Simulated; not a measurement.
# RuSi47O96 at 3 levels of theory: results, times and hardware

The system is a supercell of composition RuSi47O96 with a charge of +1 per cell. A run at the HSE06 level (144 atoms, 1×1×1 k mesh) finished in 2.5 min, on one NVIDIA H100 GPU and 4 threads of an AMD EPYC 7R13 (Zen 3), building on an earlier run. Every run below took under five minutes.

Cell: 144 atoms, edges of 11.362, 14.372 and 14.189 Å, angles of 90°, 90° and 108.4°, 15.27 Å³ per atom. Single points with forces, computed with an electronic-structure code. Settings: spin-polarised; total moment held. Each run used one NVIDIA H100 GPU and 4 threads of an AMD EPYC 7R13 (Zen 3).

| Method | Basis | k mesh | Gap (eV) | Largest force (eV/Å) | Net moment (μB) | Wall time | Notes |
| --- | --- | --- | --- | --- | --- | --- | --- |
| PBE | PAW (an earlier set), 420 eV | 2×2×2 shifted | 0.41 | 0.013 | 3.00 | 58 s | started from an earlier run; also populations, field gradients and analysis of states |
| r²SCAN | PAW (an earlier set), 500 eV | 1×1×1 | 1.02 | 0.306 | 3.00 | 13 s |  |
| HSE06 | PAW (an earlier set), 420 eV | 1×1×1 | 2.33 | 0.816 | 3.00 | 2.5 min | started from an earlier run; also populations, field gradients and analysis of states |

No ratio to PBE is drawn for r²SCAN or HSE06, since the runs differ in settings.

Each time is the wall time of a single run on a host shared with other jobs, which makes it rough. Other jobs may have used the GPU too. The program was a development build of December 2026, and later builds may differ in speed. With spin, its times can include a search for a lower state. Gaps lie between the cell's highest filled and lowest empty level on the k mesh. The results hold for the settings shown, and need not be converged.
